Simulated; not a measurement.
# How long does CCSD(T) take for BeHSe?

BeHSe has 3 atoms, and is taken here as neutral and with spin multiplicity 6, which need not be its ground state. A run at the CCSD(T)/def2-QZVPP level (155 basis functions) needed 33 s, on 1 thread of an Arm Neoverse V2. Every run below took under a minute.

Neighbour distances: Be–Se 2.22 Å, Be–H 1.46 Å. Single points, run with an electronic-structure code. Settings: def2-QZVPP (155 functions). Hardware for each run: 1 thread of an Arm Neoverse V2.

| Method | Energy (hartree) | Correlation energy (hartree) | Wall time | Notes |
| --- | --- | --- | --- | --- |
| BLYP | −2416.66170 | – | 7.5 s | unrestricted |
| PBE | −2416.24572 | – | 6.0 s | unrestricted |
| B97M-V | −2416.20849 | – | 42 s | unrestricted |
| r²SCAN | −2416.61968 | – | 7.5 s | unrestricted |
| HF | −2414.86526 | – | 6.5 s | unrestricted |
| B3LYP | −2416.67282 | – | 4.9 s | unrestricted |
| PBE0 | −2416.32732 | – | 4.4 s | unrestricted |
| ωB97M-V | −2416.47119 | – | 18 s | unrestricted |
| B2PLYP | −2416.19357 | – | 7.5 s | 15 frozen orbitals; unrestricted |
| CCSD(T) | −2415.03714 | −0.17893 | 33 s | 15 frozen orbitals; restricted open-shell |

No ratio to PBE is drawn for the higher levels, because of different settings or searches for a lower state.

The CCSD(T) run was launched with `dft run in.yaml --threads 1 --pin off --events-out ev --progress --plain --max-ram 2393MiB`.

Each time is the wall time of a single run on a host shared with other jobs, which makes it rough. The program was a development build of December 2026, and later builds may differ in speed. Unless noted, its times include a search for a lower state from other starts. The results hold for the settings shown, and need not be converged.
